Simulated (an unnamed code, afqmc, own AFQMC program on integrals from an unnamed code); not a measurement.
What PBE and CCSD(T) cost for C2H8GaN

C2H8GaN (SMILES C[CH2][GaH][NH2]) has 12 atoms, and is taken here as neutral and with spin multiplicity 1. A run at the CCSD(T)/def2-TZVPP level (253 basis functions) needed 3.2 min in the unnamed code, on 4 threads of an Arm Neoverse V1.

Neighbour distances include: Ga–N 1.82 Å, Ga–C 1.97 Å, C–C 1.52 Å, Ga–H 1.57 Å. Single points, computed with the unnamed code. Hardware for each run: 4 threads of an Arm Neoverse V1.

Method     Basis                       Energy (hartree)  Correlation energy (hartree)  HOMO–LUMO gap (eV)  Dipole (D)  Wall time  Notes
LDA        def2-TZVPP (253 functions)  −2056.44424       –                             4.74                –           1.4 s
BLYP-D4    def2-TZVPP (253 functions)  −2060.71789       –                             4.72                –           2.4 s
B97M-V     def2-TZVPP (253 functions)  −2060.32759       –                             5.18                –           9.0 s
r²SCAN-D4  def2-TZVPP (253 functions)  −2060.61247       –                             5.34                0.80        4.9 s      also forces
HSE06-D4   def2-TZVPP (253 functions)  −2060.28192       –                             6.12                –           3.5 s
PBE0-D4    def2-TZVPP (253 functions)  −2060.29133       –                             6.89                –           3.2 s
ωB97X-V    def2-TZVPP (253 functions)  −2060.48751       –                             11.27               –           8.5 s
PBE-QIDH   def2-TZVPP (253 functions)  −2059.93241       –                             –                   –           6.0 s      12 frozen orbitals
MP2        def2-QZVPP (500 functions)  −2059.30286       −1.09621                      –                   –           26 s       12 frozen orbitals
RPA@PBE    def2-TZVPP (253 functions)  −2059.42410       −1.32344                      –                   –           7.0 s      12 frozen orbitals
CCSD(T)    def2-TZVPP (253 functions)  −2059.03432       −0.87495                      –                   –           3.2 min    12 frozen orbitals

On like hardware and at like settings, PBE-QIDH/def2-TZVPP took about 4.3 times as long as LDA/def2-TZVPP, RPA@PBE/def2-TZVPP about 5.0 times and CCSD(T)/def2-TZVPP about 140 times. No ratio to LDA/def2-TZVPP is drawn for r²SCAN-D4/def2-TZVPP or MP2/def2-QZVPP, since the runs differ in settings.

Another geometry was used too. Neighbour distances include: Ga–N 1.82 Å, Ga–C 1.97 Å, C–C 1.53 Å, Ga–H 1.57 Å. Single point, computed with afqmc (an in-house AFQMC program). Settings: def2-TZVP (189 functions); 24 correlated electrons; integrals made beforehand. AFQMC/HF (phaseless, with the HF trial state; statistical error 1.48 millihartree) result: energy −2058.86393 hartree.

Neighbour distances at the start include: Ga–N 1.94 Å, Ga–C 1.91 Å, C–C 1.45 Å, Ga–H 0.74 Å. Geometry optimisations, run with the unnamed code. Settings: def2-SVP (114 functions).

Method  Energy (hartree)  Dipole (D)  Wall time  Hardware
PBE-D4  −2059.82496       1.07        29 s       4 threads, Arm Neoverse V1
PBE0    −2059.88206       0.97        25 s       1 × NVIDIA H100 + 1 thread, AMD EPYC 7R13 (Zen 3)

No ratio is drawn from the two times, since the runs differ in hardware and settings.

Neighbour distances include: Ga–N 1.82 Å, Ga–C 1.97 Å, C–C 1.53 Å, Ga–H 1.57 Å. Single points, run with the unnamed code.

Method   Basis                       Energy (hartree)  Correlation energy (hartree)  Wall time  Hardware                                           Notes
PBE      def2-TZVP (189 functions)   −2060.22011       –                             8.0 s      1 thread, AMD EPYC 7R13 (Zen 3)                    unrestricted
HF       def2-TZVP (189 functions)   −2058.15468       –                             2.0 s      1 × NVIDIA H100 + 1 thread, AMD EPYC 7R13 (Zen 3)  unrestricted
CCSD(T)  def2-TZVPP (253 functions)  −2058.88404       −0.72563                      2.5 s      1 × NVIDIA H100 + 1 thread, AMD EPYC 7R13 (Zen 3)  17 frozen orbitals

No ratio to PBE/def2-TZVP is drawn for CCSD(T)/def2-TZVPP, since the runs differ in hardware and settings.

The CCSD(T)/def2-TZVPP (CPU) run was launched with:
    dft run in.yaml --threads 4 --pin off --events-out ev --progress --plain --max-ram 10444MiB

Each time is the wall time of a single run on a host shared with other jobs, which makes it rough. Other jobs may have used the GPU too. The times of the unnamed code are those of a development build of December 2026. Unless noted, its times include a search for a lower state from other starts. The results hold for the settings shown, and need not be converged.
